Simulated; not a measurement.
# The cost of calculations on C6H3N3

C6H3N3 (SMILES N#Cc1cc[nH]c1C#N) has 12 atoms, and is taken here as neutral and with spin multiplicity 1. A run at the CCSD(T)/def2-SVP level (141 basis functions) took 32 s, on 2 threads of an Intel Xeon Platinum 8488C (Sapphire Rapids). Every run below took under a minute.

Neighbour distances: C–N 1.16 to 1.37 Å, C–C 1.38 to 1.43 Å, N–H 1.01 Å, C–H 1.09 Å. Single points, computed with an electronic-structure code. Each run used 2 threads of an Intel Xeon Platinum 8488C (Sapphire Rapids).

| Method | Basis | Energy (hartree) | Correlation energy (hartree) | Wall time | Notes |
| --- | --- | --- | --- | --- | --- |
| MP2 | def2-TZVPP (321 functions) | −393.90993 | −1.49669 | 13 s | 9 frozen orbitals |
| CCSD(T) | def2-SVP (141 functions) | −393.28430 | −1.31400 | 32 s | 9 frozen orbitals |

No cost ratio is given, since the runs differ in settings.

Another geometry was used too. Neighbour distances: C–N 1.15 to 1.36 Å, C–C 1.37 to 1.41 Å, N–H 1.01 Å, C–H 1.07 Å. Single point, run with an electronic-structure code. Settings: def2-SVP (141 functions); no search from other starts. r²SCAN-D4 took 1.9 s on 2 threads of an Intel Xeon Platinum 8488C (Sapphire Rapids). Result: energy −394.14350 hartree, HOMO–LUMO gap 4.17 eV.

The CCSD(T)/def2-SVP run was launched with `dft run input.yaml --threads 2 --pin off --max-ram 5220MiB --events-out events.jsonl --progress --plain --runs-dir runs`.

Each time is the wall time of a single run on a shared host, where other jobs can slow it. The program was a development build of December 2026, and later builds may differ in speed. Unless noted, its times include a search for a lower state from other starts. The results hold for the settings shown, and need not be converged.
